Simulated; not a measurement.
What PBE and HSE06 cost for Cd2TeO

The system is a crystal of composition Cd2TeO. A run at the HSE06 level (4 atoms, 4×4×4 k mesh) needed 32 s, on 4 threads of an Arm Neoverse V2. Every run below took under five minutes.

Cell: 4 atoms, space group R3m, edges of 7.361 Å, angles of 31.6°, 24.37 Å³ per atom. Single points with forces and stress, run with an electronic-structure code. Settings: no spin polarisation.

Method  Basis        k mesh  Gap (eV)  Pressure (GPa)  Largest force (eV/Å)  Wall time  Hardware                          Notes
PBE     PAW, 420 eV  6×6×6   none      1.9             0.099                 3.1 s      4 threads, Arm Neoverse V2        also fields on a grid
r²SCAN  PAW, 500 eV  6×6×6   none      0.0             0.000                 11 s       2 threads, AMD EPYC 7R43 (Zen 3)
HSE06   PAW, 420 eV  4×4×4   none      0.3             0.206                 32 s       4 threads, Arm Neoverse V2

No ratio to PBE is drawn for r²SCAN or HSE06, since the runs differ in hardware or settings.

Starting cell: 4 atoms, space group R3m, edges of 7.493 Å, angles of 31.3°, 25.13 Å³ per atom. Relaxation of cell and atoms, computed with an electronic-structure code. Settings: plane waves to 500 eV with PAW; a 6×6×6 k mesh; no spin polarisation. r²SCAN took 90 s on 2 threads of an Arm Neoverse V1. Result: relaxed volume 24.37 Å³/atom, no gap.

The HSE06 run was launched with:
    dft run input.yaml --threads 4 --pin off --max-ram 3686MiB --backend cpu --events-out ev --progress --plain --runs-dir out

Times are wall-clock times, each measured once on a shared host, where other jobs can slow it. The program was a development build of December 2026, and later builds may differ in speed. The 4×4×4 mesh is coarse, and a denser one would cost more. The results hold for the settings shown, and need not be converged.
